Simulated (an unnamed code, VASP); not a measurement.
# NbRe: PBE and r²SCAN

The system is a crystal of composition NbRe. A relaxation of cell and atoms at the r²SCAN level (2 atoms, 14×14×14 k mesh) finished in 33 s in the unnamed code, on 1 thread of an Arm Neoverse V1.

Starting cell: 2 atoms, space group Pm-3m, edges of 3.192 Å, angles of 90°, 16.25 Å³ per atom. Relaxation of cell and atoms, run with the unnamed code. Settings: plane waves to 500 eV with PAW; a 14×14×14 k mesh; no spin polarisation. r²SCAN took 33 s on 1 thread of an Arm Neoverse V1. Result: relaxed volume 16.24 Å³/atom, no gap.

Starting cell: 2 atoms, space group Pm-3m, edges of 3.254 Å, angles of 90°, 17.22 Å³ per atom. Relaxation of cell and atoms, run with VASP 6.6.1. Settings: plane waves to 600 eV with PAW (Nb_sv, Re); a 6×6×6 k mesh; no spin polarisation; PBE. Result: relaxed volume 16.39 Å³/atom, no gap.

A busy host probably lengthened the run of PBE.

The r²SCAN run was launched with `dft run input.yaml --threads 1 --pin off --max-ram 2560MiB --backend cpu --events-out ev --progress --plain --runs-dir out`.

Each time is the wall time of a single run on a shared host, where other jobs can slow it. The times of the unnamed code are those of a development build of December 2026. Results belong to these settings; their convergence is not shown here.
